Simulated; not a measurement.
# C6H11: results and run times by method

C6H11 (SMILES CC=C[C+](C)C) has 17 atoms, and is taken here with a charge of +1 and with spin multiplicity 1. A run at the CCSD(T)/def2-SVP level (139 basis functions) finished in 22 s, on 4 threads of an Arm Neoverse V1. Every run below took under a minute.

Neighbour distances: C–C 1.38 to 1.48 Å, C–H 1.09 to 1.11 Å. Single points, run with an electronic-structure code. Each one ran with 4 threads of an Arm Neoverse V1.
- MP2 (def2-TZVPP, 340 functions; 6 frozen orbitals): 7.8 s; energy −234.40981 hartree, correlation energy −0.97977 hartree
- CCSD(T) (def2-SVP, 139 functions; 6 frozen orbitals): 22 s; energy −234.08648 hartree, correlation energy −0.91145 hartree

No ratio is drawn from the two times, since the runs differ in settings.

Another geometry was used too. Neighbour distances: C–C 1.37 to 1.47 Å, C–H 1.08 to 1.09 Å. Single point, run with an electronic-structure code. Settings: def2-SVP (139 functions); no search from other starts. r²SCAN-D4 took 2.0 s on 4 threads of an Arm Neoverse V1. Result: energy −234.65052 hartree.

The CCSD(T)/def2-SVP run was launched with `dft run input.yaml --threads 4 --pin off --max-ram 7830MiB --events-out events.jsonl --progress --plain --runs-dir runs`.

Each time is the wall time of a single run on a shared host, where other jobs can slow it. The program was a development build of December 2026, and later builds may differ in speed. Unless noted, its times include a search for a lower state from other starts. Results belong to these settings; their convergence is not shown here.
